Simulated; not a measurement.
# CH6BrISi: results and run times by method

CH6BrISi (SMILES CBr.[SiH3]I) has 10 atoms, and is taken here as neutral and with spin multiplicity 1. A run at the MP2/def2-TZVP level (202 basis functions) finished in 19 s, on 1 thread of an Intel Xeon at 2.5 GHz (Skylake/Cascade Lake). Every run below took under a minute.

Neighbour distances: Si–I 2.47 Å, C–Br 1.93 Å, Si–H 1.45 Å, C–H 1.08 to 1.09 Å. No bond of normal length joins SiH3I and CH3Br, which come within 3.55 Å. Single points, computed with an electronic-structure code. Settings: def2-TZVP (202 functions); core potential. Each run used 1 thread of an Intel Xeon at 2.5 GHz (Skylake/Cascade Lake).

| Method | Energy (hartree) | Correlation energy (hartree) | Wall time | Notes |
| --- | --- | --- | --- | --- |
| r²SCAN-D3(BJ)-ATM | −3203.16851 | – | 19 s |  |
| B3LYP-D3(BJ)-ATM | −3203.29076 | – | 20 s |  |
| ωB97M-V | −3202.89978 | – | 49 s |  |
| ωB97X | −3203.18520 | – | 44 s |  |
| MP2 | −3200.50191 | −1.07316 | 19 s | 19 frozen orbitals |

On like hardware and at like settings, ωB97M-V took about 2.5 times as long as r²SCAN-D3(BJ)-ATM, and MP2 about as long.

The MP2 run was launched with `dft run job.yaml --threads 1 --pin off --max-ram 2610MiB --events-out events.jsonl --progress --plain --runs-dir runs`.

Each time is the wall time of a single run on a host shared with other jobs, which makes it rough. The program was a development build of December 2026, and later builds may differ in speed. Unless noted, its times include a search for a lower state from other starts. Results belong to these settings; their convergence is not shown here.
